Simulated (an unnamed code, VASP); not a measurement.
How long does r²SCAN take for Tl2P4Te?

The system is a crystal of composition Tl2P4Te. A relaxation of cell and atoms at the r²SCAN+rVV10 level (7 atoms, 4×4×6 k mesh) took 1.9 h in VASP, with 1 MPI rank on an AMD EPYC (Zen 5).

Starting cell: 7 atoms, space group P-42m, edges of 6.833, 6.833 and 3.879 Å, angles of 90°, 25.87 Å³ per atom. Relaxation of cell and atoms, run with VASP 6.6.1. Settings: plane waves to 550 eV with PAW (P, Te, Tl_d); a 4×4×6 k mesh; no spin polarisation. r²SCAN+rVV10 took 1.9 h with 1 MPI rank on an AMD EPYC (Zen 5). Result: relaxed volume 26.95 Å³/atom, no gap.

The time of r²SCAN+rVV10 includes a first relaxation with PBE, which took 15 min.

Starting cell: 7 atoms, space group P-42m, edges of 5.931, 5.931 and 6.180 Å, angles of 90°, 31.05 Å³ per atom. Relaxation of cell and atoms, run with the unnamed code. Settings: plane waves to 420 eV with PAW; a 4×4×4 k mesh; no spin polarisation; PBEsol. Result: relaxed volume 25.42 Å³/atom, no gap.

Each step of the r²SCAN+rVV10 run was launched with:
    mpirun -np 1 vasp_std > vasp.out

Times are wall-clock times, each measured once on a host shared with other jobs, which makes it rough. Results belong to these settings; their convergence is not shown here.
